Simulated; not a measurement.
# How long does r²SCAN take for Cs2NaAuCl6?

The system is a crystal of composition Cs2NaAuCl6. A run at the r²SCAN level (10 atoms, 4×4×4 k mesh) took 2.3 min, on 2 threads of an Arm Neoverse N1. Every run below took under five minutes.

Cell: 10 atoms, space group Fm-3m, edges of 7.573 Å, angles of 60°, 30.71 Å³ per atom. Single points with forces, stress, Bader charges, populations and fields on a grid, run with an electronic-structure code. Settings: plane waves to 500 eV with PAW; a 4×4×4 k mesh; spin-polarised. Each run used 2 threads of an Arm Neoverse N1.

| Method | Gap (eV) | Pressure (GPa) | Largest force (eV/Å) | Net moment (μB) | Wall time |
| --- | --- | --- | --- | --- | --- |
| PBE | none | −0.1 | 0.033 | 1.88 | 1.7 min |
| r²SCAN | 0.28 | −1.3 | 0.131 | 2.00 | 2.3 min |

No cost ratio is given, since the runs differ in settings. r²SCAN gives a gap of 0.28 eV where PBE gives none.

Starting cell: 10 atoms, space group Fm-3m, edges of 7.540 Å, angles of 60°, 30.31 Å³ per atom. Relaxation of cell and atoms, run with an electronic-structure code. Further output: DOS, Bader charges, populations and fields on a grid. Settings: plane waves to 500 eV with PAW; a 6×6×6 k mesh; no spin polarisation; started from an earlier run. r²SCAN took 2.7 min on 2 threads of an Arm Neoverse V1. Result: relaxed volume 28.94 Å³/atom, no gap.

The r²SCAN (single point) run was launched with `dft run input.yaml --threads 2 --pin off --max-ram 4096MiB --backend cpu --events-out ev --progress --plain --runs-dir out`.

Times are wall-clock times, each measured once on a host shared with other jobs, which makes it rough. The times of the program are those of a development build of December 2026. With spin, its times can include a search for a lower state. Gaps are read on the k mesh, which can miss the band edges. The results hold for the settings shown, and need not be converged.
